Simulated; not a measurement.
# How long does r²SCAN take for C2H6OSSi?

C2H6OSSi (SMILES O=S1C[SiH2]C1) has 11 atoms, and is taken here as neutral and with spin multiplicity 1. A run at the r²SCAN/def2-QZVP level (491 basis functions) took 9.9 s, on 4 threads of an Arm Neoverse V2.

Neighbour distances include: S–O 1.46 Å, C–S 1.87 Å, Si–C 1.90 Å, Si–H 1.46 Å. Single points with forces, run with an electronic-structure code.

| Method | Basis | Energy (hartree) | HOMO–LUMO gap (eV) | Dipole (D) | Wall time | Hardware |
| --- | --- | --- | --- | --- | --- | --- |
| PBE | cc-pVQZ (463 functions) | −842.28867 | 3.82 | 3.24 | 7.2 s | 4 threads, Arm Neoverse V1 |
| r²SCAN | def2-QZVP (491 functions) | −842.67379 | 4.28 | 3.43 | 9.9 s | 4 threads, Arm Neoverse V2 |

No cost ratio is given, since the runs differ in hardware and settings.

The r²SCAN/def2-QZVP run was launched with `dft run input.yaml --threads 4 --pin off --max-ram 10800MiB --backend cpu --events-out ev --progress --plain --runs-dir out`.

Each time is the wall time of a single run on a shared host, where other jobs can slow it. The program was a development build of December 2026, and later builds may differ in speed. Unless noted, its times include a search for a lower state from other starts. The results hold for the settings shown, and need not be converged.
